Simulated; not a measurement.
# The cost of calculations on KHgF3

The system is a crystal of composition KHgF3. A run at the r²SCAN level (10 atoms, 8×8×4 k mesh) needed 40 s, on 1 thread of an Intel Xeon 6975P-C (Granite Rapids).

Starting cell: 10 atoms, space group Cmcm, edges of 6.048, 6.048 and 8.500 Å, angles of 90°, 90° and 143.9°, 18.33 Å³ per atom. Relaxation of cell and atoms, computed with an electronic-structure code. Settings: plane waves to 420 eV with PAW; a 3×3×2 k mesh; no spin polarisation. PBE took 16 s on 1 thread of an Intel Xeon 6975P-C (Granite Rapids). Result: relaxed volume 17.71 Å³/atom, gap 1.86 eV.

Another cell: 10 atoms, space group Cmcm, edges of 6.139, 6.139 and 8.444 Å, angles of 90°, 90° and 146.3°, 17.68 Å³ per atom. Single point with forces and stress, computed with an electronic-structure code. Settings: plane waves to 500 eV with PAW; an 8×8×4 k mesh; no spin polarisation. r²SCAN took 40 s on 1 thread of an Intel Xeon 6975P-C (Granite Rapids). Result: gap 2.28 eV, pressure −3.2 GPa, largest force 0.179 eV/Å.

The r²SCAN run was launched with `dft run input.yaml --threads 1 --pin off --max-ram 2560MiB --backend cpu --events-out ev --progress --plain --runs-dir out`.

Each time is the wall time of a single run on a shared host, where other jobs can slow it. The times of the program are those of a development build of December 2026. Gaps are read on the k mesh, which can miss the band edges. Results belong to these settings; their convergence is not shown here.
